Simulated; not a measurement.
# Timings for CH3FMoOS: BLYP, CCSD(T) and more

CH3FMoOS (SMILES [CH3][Mo](=[O])([F])=[S]) has 8 atoms, and is taken here as neutral and with spin multiplicity 1. A run at the CCSD(T)/def2-TZVPP level (233 basis functions) needed 3.6 min, on 4 threads of an Arm Neoverse V2. Every run below took under five minutes.

Neighbour distances include: Mo–S 2.10 Å, Mo–F 1.84 Å, Mo–O 1.66 Å, Mo–C 2.09 Å. Single points, computed with an electronic-structure code. Settings: core potential. Hardware for each run: 4 threads of an Arm Neoverse V2.

| Method | Basis | Energy (hartree) | Correlation energy (hartree) | HOMO–LUMO gap (eV) | Dipole (D) | Wall time | Notes |
| --- | --- | --- | --- | --- | --- | --- | --- |
| BLYP-D4 | def2-TZVPP (233 functions) | −681.62305 | – | 2.65 | – | 2.1 s |  |
| revPBE-D4 | def2-TZVPP (233 functions) | −681.59843 | – | 2.71 | – | 2.1 s |  |
| B97M-V | def2-TZVPP (233 functions) | −681.49106 | – | 3.08 | – | 9.5 s |  |
| r²SCAN-D4 | def2-TZVPP (233 functions) | −681.56687 | – | 2.99 | 2.34 | 5.5 s | also forces |
| BHLYP-D4 | def2-TZVPP (233 functions) | −681.38773 | – | 6.60 | – | 3.1 s |  |
| HSE06-D4 | def2-TZVPP (233 functions) | −681.24403 | – | 3.86 | – | 3.1 s |  |
| PBE0-D4 | def2-TZVPP (233 functions) | −681.26135 | – | 4.64 | – | 2.8 s |  |
| PBE-QIDH | def2-TZVPP (233 functions) | −681.08341 | – | – | – | 6.5 s | 8 frozen orbitals |
| MP2 | def2-QZVPP (412 functions) | −680.74712 | −1.57864 | – | – | 20 s | 8 frozen orbitals |
| RPA@PBE | def2-TZVPP (233 functions) | −681.16034 | −2.10497 | – | – | 6.5 s | 8 frozen orbitals |
| CCSD(T) | def2-TZVPP (233 functions) | −680.62734 | −1.48490 | – | – | 3.6 min | 8 frozen orbitals |

At the same numerical settings on the same kind of machine, PBE-QIDH/def2-TZVPP took about 3.1 times as long as BLYP-D4/def2-TZVPP, RPA@PBE/def2-TZVPP about 3.1 times and CCSD(T)/def2-TZVPP about 100 times. No ratio to BLYP-D4/def2-TZVPP is drawn for r²SCAN-D4/def2-TZVPP or MP2/def2-QZVPP, since the runs differ in settings.

The CCSD(T)/def2-TZVPP run was launched with `dft run in.yaml --threads 4 --pin off --events-out ev --progress --plain --max-ram 10444MiB`.

Times are wall-clock times, each measured once on a host shared with other jobs, which makes it rough. The times of the program are those of a development build of December 2026. Unless noted, its times include a search for a lower state from other starts. Results belong to these settings; their convergence is not shown here.
